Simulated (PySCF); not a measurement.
# C6H5FN2 at 3 levels of theory: results, times and hardware

C6H5FN2 (SMILES [H]N=Cc1cncc(F)c1) has 14 atoms, and is taken here as neutral and with spin multiplicity 1. An NMR calculation at the PBE0/pcSseg-1 level (178 basis functions) needed 25 s in PySCF, on 1 thread of an Arm Neoverse V2. Every run below took under a minute.

Neighbour distances include: C–F 1.34 Å, C–N 1.26 to 1.32 Å, C–C 1.38 to 1.47 Å, N–H 1.02 Å. NMR calculations, computed with PySCF 2.14.0 (with in-house routines). Settings: density fitting. Each one ran with 1 thread of an Arm Neoverse V2.
- PBE (6-31++G**, 192 functions): 34 s; mean C shielding 57.5 ppm, mean H shielding 22.57 ppm, HOMO–LUMO gap 3.24 eV
- BHandHLYP (MINI, 50 functions; continuum solvent, tetrahydrofuran; also field gradients): 4.8 s; mean C shielding 109.6 ppm, mean H shielding 19.42 ppm, HOMO–LUMO gap 7.85 eV
- PBE0 (pcSseg-1, 178 functions; also field gradients and fields on a grid): 25 s; mean C shielding 37.9 ppm, mean H shielding 22.48 ppm, HOMO–LUMO gap 5.68 eV

No ratio to PBE/6-31++G** is drawn for BHandHLYP/MINI or PBE0/pcSseg-1, since the runs differ in settings.

Times are wall-clock times, each measured once on a shared host, where other jobs can slow it. The results hold for the settings shown, and need not be converged.
